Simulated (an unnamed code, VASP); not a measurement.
# What PBE and HSE06 cost for Si30As

The system is a supercell of composition Si30As with a charge of +1 per cell. A run at the HSE06 level (31 atoms, 1×1×1 shifted k mesh) needed 4.4 min in VASP, with 1 MPI rank on an Intel Xeon.

Cell: 31 atoms, edges of 9.474 Å, angles of 109.5°, 21.12 Å³ per atom. Single points with forces and stress, computed with VASP 6.6.1. Settings: a 1×1×1 shifted k mesh; no spin polarisation; symmetry off. Hardware for each run: 1 MPI rank on an Intel Xeon.

| Method | Basis | Largest force (eV/Å) | Wall time | Notes |
| --- | --- | --- | --- | --- |
| PBE | PAW (As, Si), 400 eV | 0.046 | 90 s | also fields on a grid |
| r²SCAN | PAW (As, Si), 440 eV | 0.282 | 5.0 min |  |
| HSE06 | PAW (As, Si), 400 eV | 0.316 | 4.4 min | PRECFOCK = Fast; also fields on a grid |

At the same numerical settings on the same kind of machine, HSE06 took about 2.9 times as long as PBE. No ratio to PBE is drawn for r²SCAN, since the runs differ in settings. The times of r²SCAN and HSE06 include a first step with PBE, which took 95 s and 79 s.

The cell is the same as above. Single points with forces, computed with the unnamed code. Settings: a 1×1×1 shifted k mesh; no spin polarisation.

| Method | Basis | Gap (eV) | Largest force (eV/Å) | Hardware |
| --- | --- | --- | --- | --- |
| LDA | PAW (an earlier set), 420 eV | 0.58 | 0.156 | 8 threads, Arm Neoverse V1 |
| r²SCAN | PAW (an earlier set), 500 eV | 0.68 | 0.296 | 8 threads, Arm Neoverse V1 |
| r²SCAN | PAW, 500 eV | 0.68 | 0.291 | 1 × NVIDIA H100 + 2 threads, AMD EPYC 7R13 (Zen 3) |

No ratio to LDA is drawn for r²SCAN (CPU) or r²SCAN (GPU), since the runs differ in hardware or settings. A busy host probably lengthened the run of r²SCAN (GPU).

Each step of the HSE06 run was launched with `mpirun -np 1 vasp_std > vasp.out`.

Each time is the wall time of a single run on a host shared with other jobs, which makes it rough. Gaps lie between the cell's highest filled and lowest empty level on the k mesh. The 1×1×1 mesh is coarse, and a denser one would cost more. The results hold for the settings shown, and need not be converged.
